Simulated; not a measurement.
# The cost of calculations on C2H3AlF2Zn

C2H3AlF2Zn has 9 atoms, and is taken here as neutral and with spin multiplicity 1. A run at the CCSD(T)/def2-SVP level (120 basis functions) finished in 36 s, on 2 threads of an Arm Neoverse V1. Every run below took under a minute.

Neighbour distances include: Zn–Al 2.77 Å, Al–F 1.67 Å, Al–C 1.93 Å, C–C 1.34 Å. Single points, run with an electronic-structure code. Hardware for each run: 2 threads of an Arm Neoverse V1.

| Method | Basis | Energy (hartree) | Correlation energy (hartree) | HOMO–LUMO gap (eV) | Dipole (D) | Wall time | Notes |
| --- | --- | --- | --- | --- | --- | --- | --- |
| PBE0 | def2-SVPD (168 functions) | −2298.49073 | – | 5.06 | 4.03 | 7.5 s | also forces |
| MP2 | def2-TZVPP (272 functions) | −2298.07767 | −1.72819 | – | – | 16 s | 14 frozen orbitals |
| CCSD(T) | def2-SVP (120 functions) | −2296.77068 | −1.09600 | – | – | 36 s | 14 frozen orbitals |

No ratio to PBE0/def2-SVPD is drawn for MP2/def2-TZVPP or CCSD(T)/def2-SVP, since the runs differ in settings.

Another geometry was used too. Neighbour distances include: Zn–Al 2.47 Å, Al–F 1.65 to 1.67 Å, Al–C 1.98 Å, C–C 1.33 Å. Single point, run with an electronic-structure code. Settings: def2-SVP (120 functions); no search from other starts. r²SCAN-D4 took 3.3 s on 2 threads of an Arm Neoverse V1. Result: energy −2298.92145 hartree.

The CCSD(T)/def2-SVP run was launched with `dft run input.yaml --threads 2 --pin off --max-ram 4350MiB --events-out events.jsonl --progress --plain --runs-dir runs`.

Times are wall-clock times, each measured once on a host shared with other jobs, which makes it rough. The program was a development build of December 2026, and later builds may differ in speed. Unless noted, its times include a search for a lower state from other starts. The results hold for the settings shown, and need not be converged.
